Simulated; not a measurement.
# Timings for C4H5BN2O: HF and r²SCAN

C4H5BN2O (SMILES Bc1nccn1C=O) has 13 atoms, and is taken here as neutral and with spin multiplicity 1. A run at the r²SCAN-D4/def2-SVP level (137 basis functions) needed 1.5 s, on 2 threads of an Intel Xeon 6975P-C (Granite Rapids). Every run below took under ten seconds.

Neighbour distances include: C–O 1.19 Å, C–N 1.31 to 1.41 Å, C–C 1.36 Å, B–C 1.54 Å. Single points, computed with an electronic-structure code. Each one ran with 2 threads of an Intel Xeon 6975P-C (Granite Rapids).

| Method | Basis | Energy (hartree) | HOMO–LUMO gap (eV) | Wall time | Notes |
| --- | --- | --- | --- | --- | --- |
| r²SCAN-D4 | def2-SVP (137 functions) | −364.50764 | 3.53 | 1.5 s | no search from other starts |
| HF | STO-3G (45 functions) | −358.17229 | – | 0.20 s |  |

No cost ratio is given, since the runs differ in settings.

The r²SCAN-D4/def2-SVP run was launched with `dft run input.yaml --threads 2 --pin off --max-ram 5220MiB --events-out events.jsonl --progress --plain --runs-dir runs`.

Times are wall-clock times, each measured once on a shared host, where other jobs can slow it. The times of the program are those of a development build of December 2026. Unless noted, its times include a search for a lower state from other starts. The results hold for the settings shown, and need not be converged.
